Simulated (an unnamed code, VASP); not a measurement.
# The cost of calculations on ScTl

The system is a crystal of composition ScTl. A run at the r²SCAN level (4 atoms, 8×8×8 k mesh) needed 8.9 min in VASP, with 1 MPI rank on an Intel Xeon Platinum 8259CL (Cascade Lake).

Starting cell: 4 atoms, space group Fd-3m, edges of 5.209 Å, angles of 60°, 24.99 Å³ per atom. Relaxation of cell and atoms, computed with the unnamed code. Further output: populations and fields on a grid. Settings: plane waves to 420 eV with PAW; a 12×12×12 k mesh; spin-polarised; PBE. Result: relaxed volume 25.87 Å³/atom, no gap, net moment 2.12 μB.

Another cell: 4 atoms, space group Fd-3m, edges of 5.312 Å, angles of 60°, 26.49 Å³ per atom. Single point, run with VASP 6.6.1. Settings: plane waves to 520 eV with PAW (Sc_sv, Tl_d); an 8×8×8 k mesh; no spin polarisation. r²SCAN took 8.9 min with 1 MPI rank on an Intel Xeon Platinum 8259CL (Cascade Lake). Result: no gap, pressure −2.0 GPa.

The time of r²SCAN includes a first step with PBE, which took 1.7 min.

Each step of the r²SCAN run was launched with `mpirun -np 1 vasp_std > vasp.out`.

Times are wall-clock times, each measured once on a host shared with other jobs, which makes it rough. The unnamed code was a development build of December 2026. Results belong to these settings; their convergence is not shown here.
